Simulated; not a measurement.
# What PBE and CCSD(T) cost for C2H5S

C2H5S has 8 atoms, and is taken here with a charge of −1 and with spin multiplicity 1. A run at the CCSD(T)/def2-TZVPPD level (210 basis functions) finished in 77 s, on 2 threads of an Arm Neoverse V1. Every run below took under five minutes.

Neighbour distances: C–S 1.65 Å, C–C 1.51 Å, S–H 1.34 Å, C–H 1.10 to 1.11 Å. No bond of normal length joins C2H4S and H, which come within 1.90 Å. Single points, computed with an electronic-structure code. Settings: def2-TZVPPD (210 functions). Hardware for each run: 2 threads of an Arm Neoverse V1.
- PBE-D4: 2.6 s; energy −477.03721 hartree
- r²SCAN-D4: 5.0 s; energy −477.22960 hartree
- B3LYP-D4: 3.9 s; energy −477.34133 hartree
- PBE0-D4: 3.3 s; energy −477.06720 hartree, HOMO–LUMO gap 3.09 eV
- ωB97M-V: 13 s; energy −477.22295 hartree
- CCSD(T) (7 frozen orbitals): 77 s; energy −476.65049 hartree, correlation energy −0.63774 hartree

With matching settings and hardware, r²SCAN-D4 took about 2.0 times as long as PBE-D4, ωB97M-V about 5.1 times and CCSD(T) about 30 times. The highest filled level lies above zero in at least one run, where the extra charge is then held only by the finite basis.

The CCSD(T) run was launched with `dft run in.yaml --threads 2 --pin off --events-out ev --progress --plain --max-ram 4352MiB`.

Times are wall-clock times, each measured once on a shared host, where other jobs can slow it. The times of the program are those of a development build of December 2026. Unless noted, its times include a search for a lower state from other starts. Results belong to these settings; their convergence is not shown here.
